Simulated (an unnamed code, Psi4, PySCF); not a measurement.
# RbNa at 18 levels of theory: results, times and hardware

RbNa (SMILES [Na][Rb]) has 2 atoms, and is taken here as neutral and with spin multiplicity 1. A run at the CCSD(T)/def2-TZVP level (65 basis functions) finished in 3.6 s in the unnamed code, on 1 thread of an Arm Neoverse V1. Every run below took under five minutes.

Neighbour distances: Rb–Na 3.70 Å. Single points, computed with the unnamed code. Settings: def2-TZVP (65 functions); core potential. Each one ran with 1 thread of an Arm Neoverse V1.

| Method | Energy (hartree) | Correlation energy (hartree) | HOMO–LUMO gap (eV) | Wall time | Notes |
| --- | --- | --- | --- | --- | --- |
| BLYP | −186.35332 | – | 0.98 | 6.0 s |  |
| revPBE | −186.36914 | – | 1.05 | 5.4 s |  |
| r²SCAN | −186.35749 | – | 1.20 | 13 s |  |
| HF | −185.65102 | – | 3.85 | 0.76 s |  |
| B3LYP | −186.41154 | – | 1.63 | 6.3 s |  |
| HSE06 | −186.27245 | – | 1.25 | 6.0 s |  |
| ωB97M-V | −186.30324 | – | 3.84 | 71 s |  |
| PBE-QIDH | −186.17064 | – | – | 7.2 s | 1 frozen orbital |
| MP2 | −185.90182 | −0.25080 | – | 0.88 s | 1 frozen orbital |
| RPA@PBE | −186.04529 | −0.40228 | – | 7.8 s | 1 frozen orbital |
| CCSD(T) | −185.92408 | −0.27305 | – | 3.6 s | 1 frozen orbital |

With matching settings and hardware, ωB97M-V took about 12 times as long as BLYP, PBE-QIDH about 1.2 times and RPA@PBE about 1.3 times. No ratio to BLYP is drawn for MP2 or CCSD(T), because of different settings or a very short run. MP2 gives 92 % of the correlation energy of CCSD(T).

The geometry is the same as above. Single points, computed with Psi4 1.11. Settings: def2-TZVP (65 functions); core potential. Each run used 1 thread of an Intel Xeon at 2.5 GHz (Skylake/Cascade Lake).

| Method | Energy (hartree) | Correlation energy (hartree) | HOMO–LUMO gap (eV) | Dipole (D) | Notes |
| --- | --- | --- | --- | --- | --- |
| PBE | −186.26681 | – | 1.05 | 3.02 | also forces |
| r²SCAN | −186.35746 | – | 1.20 | 3.67 |  |
| HF | −185.65102 | – | 3.85 | 4.42 |  |
| B3LYP | −186.41154 | – | 1.63 | 3.07 |  |
| B2PLYP | −186.22824 | – | – | – | 1 frozen orbital; density fitting for correlation |
| MP2 | −185.90182 | −0.25080 | – | – | 1 frozen orbital |
| MP3 | −185.91496 | −0.26394 | – | – | 1 frozen orbital |
| CCSD(T) | −185.92408 | −0.27305 | – | – | 1 frozen orbital |

No ratio to PBE is drawn for the higher levels, since the runs differ in settings. MP2 gives 92 % of the correlation energy of CCSD(T). A busy host probably lengthened the run of CCSD(T).

Neighbour distances at the start: Rb–Na 3.70 Å. Geometry optimisations, computed with the unnamed code. Settings: def2-TZVPP (72 functions); core potential. Hardware for each run: 2 threads of an Arm Neoverse V1.

| Method | Energy (hartree) | Dipole (D) | Wall time | Notes |
| --- | --- | --- | --- | --- |
| PBE-D4 | −186.26724 | 3.02 | 4.5 s |  |
| r²SCAN-D4 | −186.35760 | 3.71 | 7.6 s |  |
| B3LYP-D4 | −186.41226 | 3.05 | 5.4 s |  |
| B2PLYP | −186.23628 | – | 12 s | 1 frozen orbital |

No ratio to PBE-D4 is drawn for r²SCAN-D4, B3LYP-D4 or B2PLYP, because of possibly different numbers of steps.

Neighbour distances: Rb–Na 3.70 Å. Single points, run with PySCF 2.14.0. Settings: def2-TZVP (65 functions); core potential. Hardware for each run: 1 thread of an Arm Neoverse V1.

| Method | Energy (hartree) | Correlation energy (hartree) | HOMO–LUMO gap (eV) | Dipole (D) | Notes |
| --- | --- | --- | --- | --- | --- |
| PBE | −186.26681 | – | 1.05 | 3.02 |  |
| r²SCAN | −186.35749 | – | 1.20 | 3.67 |  |
| PBE0 | −186.27841 | – | 1.87 | 3.52 |  |
| B2PLYP | −186.22827 | – | – | – | 1 frozen orbital |
| CCSD(T) | −185.92408 | −0.27305 | – | – | 1 frozen orbital |

The CCSD(T)/def2-TZVP (unnamed code) run was launched with `dft run job.yaml --threads 1 --pin off --max-ram 3480MiB --events-out events.jsonl --progress --plain --runs-dir runs`.

Times are wall-clock times, each measured once on a host shared with other jobs, which makes it rough. The times of the unnamed code are those of a development build of December 2026. Unless noted, its times include a search for a lower state from other starts. Results belong to these settings; their convergence is not shown here.
